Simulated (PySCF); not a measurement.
# Si3H5O2ClF2: results and run times by method

Si3H5O2ClF2 (SMILES F[SiH](Cl)O[SiH](F)O[SiH3]) has 13 atoms, and is taken here as neutral and with spin multiplicity 1. An NMR calculation at the PBE0/pcSseg-1 level (189 basis functions) needed 24 s in PySCF, on 1 thread of an Arm Neoverse V1. Every run below took under a minute.

Neighbour distances: Si–Cl 1.98 Å, Si–F 1.60 Å, Si–O 1.59 to 1.64 Å, Si–H 1.44 to 1.46 Å. NMR calculation, run with PySCF 2.14.0 (with in-house routines). Settings: pcSseg-1 (189 functions); density fitting. PBE0 took 24 s on 1 thread of an Arm Neoverse V1. Result: mean H shielding 26.69 ppm, HOMO–LUMO gap 9.35 eV.

Another geometry was used too. Neighbour distances: Si–Cl 2.00 Å, Si–F 1.58 to 1.59 Å, Si–O 1.64 to 1.66 Å, Si–H 1.43 to 1.45 Å. Single point, computed with PySCF 2.14.0 (with in-house routines). Settings: 6-31+G* (170 functions); density fitting; continuum solvent, cyclohexane. revPBE took 9.6 s on 1 thread of an Arm Neoverse V1. Result: energy −1681.69544 hartree, HOMO–LUMO gap 6.75 eV, dipole 1.08 D.

Each time is the wall time of a single run on a shared host, where other jobs can slow it. Results belong to these settings; their convergence is not shown here.
